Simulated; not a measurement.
CH7O at 11 levels of theory: results, times and hardware

CH7O (SMILES C.[OH3+]) has 9 atoms, and is taken here with a charge of +1 and with spin multiplicity 1. A run at the CCSD(T)/def2-TZVPPD level (196 basis functions) finished in 15 s, on 2 threads of an Intel Xeon 6975P-C (Granite Rapids). Every run below took under a minute.

Neighbour distances: O–H 0.97 to 1.02 Å, C–H 1.09 to 1.10 Å. No bond of normal length joins H3O and CH4, which come within 1.71 Å. Single points, computed with an electronic-structure code. Each run used 2 threads of an Intel Xeon 6975P-C (Granite Rapids).

Method     Basis                        Energy (hartree)  Correlation energy (hartree)  HOMO–LUMO gap (eV)  Wall time  Notes
BLYP-D4    def2-TZVPPD (196 functions)  −117.24304        –                             –                   0.95 s
PBE-D4     def2-TZVPPD (196 functions)  −117.14046        –                             –                   0.85 s
B97M-V     def2-TZVPPD (196 functions)  −117.25965        –                             –                   2.9 s
r²SCAN-D4  def2-TZVPPD (196 functions)  −117.21937        –                             –                   1.2 s
HF         STO-3G (17 functions)        −115.05838        –                             –                   0.05 s
B3LYP-D4   def2-TZVPPD (196 functions)  −117.29882        –                             –                   1.2 s
HSE06-D4   def2-TZVPPD (196 functions)  −117.14601        –                             –                   1.2 s
PBE0-D4    def2-TZVPPD (196 functions)  −117.15264        –                             10.10               1.1 s
B2PLYP     def2-TZVPPD (196 functions)  −117.19055        –                             –                   2.0 s      2 frozen orbitals
MP2        def2-QZVPPD (360 functions)  −117.06353        −0.49374                      –                   8.0 s      2 frozen orbitals
CCSD(T)    def2-TZVPPD (196 functions)  −117.06875        −0.50459                      –                   15 s       2 frozen orbitals

At the same numerical settings on the same kind of machine, PBE0-D4/def2-TZVPPD took about 0.37 times as long as B97M-V/def2-TZVPPD, B2PLYP/def2-TZVPPD about 0.72 times and CCSD(T)/def2-TZVPPD about 5.2 times. A ratio under one can come from fewer iterations or a quieter host. No ratio to B97M-V/def2-TZVPPD is drawn for MP2/def2-QZVPPD, since the runs differ in settings.

The CCSD(T)/def2-TZVPPD run was launched with:
    dft run in.yaml --threads 2 --pin off --events-out ev --progress --plain --max-ram 5222MiB

Each time is the wall time of a single run on a host shared with other jobs, which makes it rough. The program was a development build of December 2026, and later builds may differ in speed. Unless noted, its times include a search for a lower state from other starts. Results belong to these settings; their convergence is not shown here.
